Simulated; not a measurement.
# What B3LYP5 and PBE0 cost for C3H4F4

C3H4F4 has 11 atoms, and is taken here with a charge of −1 and with spin multiplicity 2. A run at the PBE0/def2-SVPD level (184 basis functions) finished in 9.3 s, on 2 threads of an Arm Neoverse V2. Every run below took under a minute.

Neighbour distances: C–F 1.33 to 1.37 Å, C–C 1.51 to 1.52 Å, C–H 1.10 Å. Single point, computed with an electronic-structure code. Settings: def2-SVPD (184 functions); unrestricted; no search from other starts. PBE0 took 9.3 s on 2 threads of an Arm Neoverse V2. Result: energy −515.17823 hartree.

Another geometry was used too. Neighbour distances: C–F 1.29 to 1.38 Å, C–C 1.49 to 1.59 Å, C–H 1.05 to 1.13 Å. The geometry need not be a minimum. Single point with forces, run with an electronic-structure code. Settings: def2-TZVPP (273 functions); unrestricted; scalar-relativistic. B3LYP5 took 14 s on 4 threads of an Arm Neoverse V1. Result: energy −516.38520 hartree.

The PBE0/def2-SVPD run was launched with `dft run input.yaml --threads 2 --pin off --max-ram 5220MiB --events-out events.jsonl --progress --plain --runs-dir runs`.

Times are wall-clock times, each measured once on a host shared with other jobs, which makes it rough. The times of the program are those of a development build of December 2026. Unless noted, its times include a search for a lower state from other starts. The results hold for the settings shown, and need not be converged.
